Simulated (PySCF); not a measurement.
# C2H8O7P2: results and run times by method

C2H8O7P2 (SMILES CC(O)(P(=O)(O)O)P(=O)(O)O) has 19 atoms, and is taken here as neutral and with spin multiplicity 1. An NMR calculation at the B3LYP/pcSseg-1 level (241 basis functions) took 64 s in PySCF, on 1 thread of an AMD EPYC 9R14 (Zen 4).

Neighbour distances include: P–O 1.47 to 1.60 Å, C–P 1.84 to 1.86 Å, C–O 1.40 Å, C–C 1.51 Å. NMR calculations, computed with PySCF 2.14.0 (with in-house routines). Settings: pcSseg-1 (241 functions); density fitting. Each run used 1 thread of an AMD EPYC 9R14 (Zen 4).

| Method | Mean C shielding (ppm) | Mean H shielding (ppm) | HOMO–LUMO gap (eV) | Wall time | Notes |
| --- | --- | --- | --- | --- | --- |
| PBE | 133.2 | 28.29 | 5.66 | 1.8 min |  |
| B3LYP | 133.9 | 28.39 | 7.60 | 64 s |  |
| PBE0 | 140.5 | 28.28 | 8.16 | 98 s | also fields on a grid |

No ratio to PBE is drawn for B3LYP or PBE0, because of different settings or possibly different loads on the hosts. A busy host probably lengthened the runs of PBE, B3LYP and PBE0.

Each time is the wall time of a single run on a host shared with other jobs, which makes it rough. Results belong to these settings; their convergence is not shown here.
